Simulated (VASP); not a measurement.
# The cost of calculations on C16AsO31

The system is a supercell of composition C16AsO31 with a charge of −1 per cell. A run at the r²SCAN level (48 atoms, 2×3×3 k mesh) needed 7.8 min in VASP, on one NVIDIA H100 GPU and 4 MPI ranks on an AMD EPYC 7R13 (Zen 3).

Cell: 48 atoms, edges of 9.748 Å, angles of 121.2°, 99.2° and 108.7°, 14.30 Å³ per atom. Single points with forces and stress, run with VASP 6.6.1. Settings: a 2×3×3 k mesh; no spin polarisation.

| Method | Basis | Largest force (eV/Å) | Wall time | Hardware | Notes |
| --- | --- | --- | --- | --- | --- |
| PBE | PAW (As, C, O), 520 eV | 0.661 | 44 min | 1 MPI rank, Intel Xeon |  |
| r²SCAN | PAW (As, C, O), 580 eV | 0.370 | 7.8 min | 1 × NVIDIA H100 + 4 MPI ranks, AMD EPYC 7R13 (Zen 3) | also field gradients |

No cost ratio is given, since the runs differ in hardware and settings. The time of r²SCAN includes a first step with PBE, which took 3.6 min.

Each step of the r²SCAN run was launched with `mpirun -np 4 vasp_std > vasp.out`.

Times are wall-clock times, each measured once on a host shared with other jobs, which makes it rough. Other jobs may have used the GPU too. The results hold for the settings shown, and need not be converged.
